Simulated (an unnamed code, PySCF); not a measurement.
The cost of calculations on C3H9BF3N

C3H9BF3N has 17 atoms, and is taken here as neutral and with spin multiplicity 1.

Neighbour distances: B–F 1.37 Å, C–N 1.47 Å, B–N 1.68 Å, C–H 1.10 Å. Single points, run with the unnamed code. Settings: def2-TZVPP.

Method     Energy (hartree)  Dipole (D)  Wall time  Hardware                                                Notes
LDA        −495.53914        5.73        1.7 s      8 threads, Intel Xeon Platinum 8488C (Sapphire Rapids)  also forces
PBE-D4     −498.73268        5.67        2.3 s      8 threads, Intel Xeon Platinum 8488C (Sapphire Rapids)  also forces
B97M-V     −499.18549        5.67        6.2 s      8 threads, Intel Xeon Platinum 8488C (Sapphire Rapids)  also forces
r²SCAN-D4  −499.05036        5.76        3.4 s      8 threads, Intel Xeon Platinum 8488C (Sapphire Rapids)  also forces
B3LYP-D4   −499.31965        5.83        4.9 s      8 threads, Intel Xeon Platinum 8488C (Sapphire Rapids)  also forces
PBE0-D4    −498.76672        5.83        6.6 s      8 threads, Intel Xeon Platinum 8488C (Sapphire Rapids)  also forces
ωB97M-V    −499.11942        5.81        9.9 s      8 threads, Intel Xeon Platinum 8488C (Sapphire Rapids)  also forces
PBE-QIDH   −498.70513        –           8.6 s      8 threads, Intel Xeon Platinum 8488C (Sapphire Rapids)
MP2        −498.31866        –           4.7 s      8 threads, Intel Xeon Platinum 8488C (Sapphire Rapids)
CCSD(T)    −498.41890        –           12 s       1 × NVIDIA H100 + 4 threads, AMD EPYC 7R13 (Zen 3)

At the same numerical settings on the same kind of machine, r²SCAN-D4 took about 1.5 times as long as PBE-D4, and ωB97M-V about 4.2 times. No ratio to PBE-D4 is drawn for PBE-QIDH, MP2 or CCSD(T), since the runs differ in hardware or settings.

Another geometry was used too. Neighbour distances: B–F 1.37 Å, C–N 1.47 Å, B–N 1.67 Å, C–H 1.10 Å. Single points, run with PySCF 2.14.0. Settings: density fitting. Hardware for each run: 4 threads of an Intel Xeon 6975P-C (Granite Rapids).

Method     Basis                       Energy (hartree)  Correlation energy (hartree)  HOMO–LUMO gap (eV)  Dipole (D)  Notes
PBE-D4     def2-TZVPP (374 functions)  −498.73286        –                             7.65                5.67
r²SCAN-D4  def2-TZVPP (374 functions)  −499.05051        –                             8.68                5.76
B3LYP-D4   def2-TZVPP (374 functions)  −499.31980        –                             9.51                5.83
B2PLYP     def2-TZVPP (374 functions)  −498.95070        –                             –                   –           8 frozen orbitals
MP2        def2-TZVPP (374 functions)  −498.31822        −1.60524                      –                   –           8 frozen orbitals
CCSD(T)    def2-SVP (157 functions)    −497.46946        −1.34661                      –                   –           8 frozen orbitals

The CCSD(T)/def2-SVP run was launched with:
    python input.py

Each time is the wall time of a single run on a host shared with other jobs, which makes it rough. Other jobs may have used the GPU too. The times of the unnamed code are those of a development build of December 2026. Unless noted, its times include a search for a lower state from other starts. Results belong to these settings; their convergence is not shown here.
